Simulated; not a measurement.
# What PBE and PBE0 cost for ZrSi6

ZrSi6 has 7 atoms, and is taken here as neutral and with spin multiplicity 3, which need not be its ground state. A run at the PBE0-D4/def2-TZVPD level (298 basis functions) took 3.9 min, on 4 threads of an Arm Neoverse V1. Every run below took under five minutes.

Neighbour distances: Zr–Si 2.58 to 3.26 Å, Si–Si 2.41 to 2.73 Å. Single points, run with an electronic-structure code. Settings: def2-TZVPD (298 functions); unrestricted; no search from other starts; core potential. Each one ran with 4 threads of an Arm Neoverse V1.
- PBE-D4 (started from an earlier run): 43 s; energy −1783.20174 hartree
- r²SCAN-D4 (started from an earlier run): 1.8 min; energy −1783.88086 hartree
- PBE0-D4: 3.9 min; energy −1783.29424 hartree

No ratio to PBE-D4 is drawn for r²SCAN-D4 or PBE0-D4, because of different settings or a start from an earlier run.

The PBE0-D4 run was launched with `dft run in.yaml --threads 4 --pin off --events-out ev --progress --plain --max-ram 4787MiB`.

Times are wall-clock times, each measured once on a shared host, where other jobs can slow it. The program was a development build of December 2026, and later builds may differ in speed. Results belong to these settings; their convergence is not shown here.
